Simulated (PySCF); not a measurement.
# How long does PBE0 take for C2H5BF2O2Si?

C2H5BF2O2Si (SMILES O=C(CB(F)F)O[SiH3]) has 13 atoms, and is taken here as neutral and with spin multiplicity 1. An NMR calculation at the PBE0/pcSseg-1 level (168 basis functions) took 19 s in PySCF, on 1 thread of an Arm Neoverse V1. Every run below took under five minutes.

Neighbour distances include: Si–O 1.72 Å, C–O 1.21 to 1.34 Å, B–F 1.32 Å, C–C 1.50 Å. NMR calculations, computed with PySCF 2.14.0 (with in-house routines). Settings: density fitting. Each one ran with 1 thread of an Arm Neoverse V1.
- CAM-B3LYP (pcSseg-2, 365 functions): 1.8 min; mean C shielding 77.1 ppm, mean H shielding 27.53 ppm, HOMO–LUMO gap 10.62 eV
- PBE0 (pcSseg-1, 168 functions; also field gradients): 19 s; mean C shielding 84.2 ppm, mean H shielding 27.50 ppm, HOMO–LUMO gap 8.17 eV

No ratio is drawn from the two times, since the runs differ in settings.

Times are wall-clock times, each measured once on a host shared with other jobs, which makes it rough. Results belong to these settings; their convergence is not shown here.
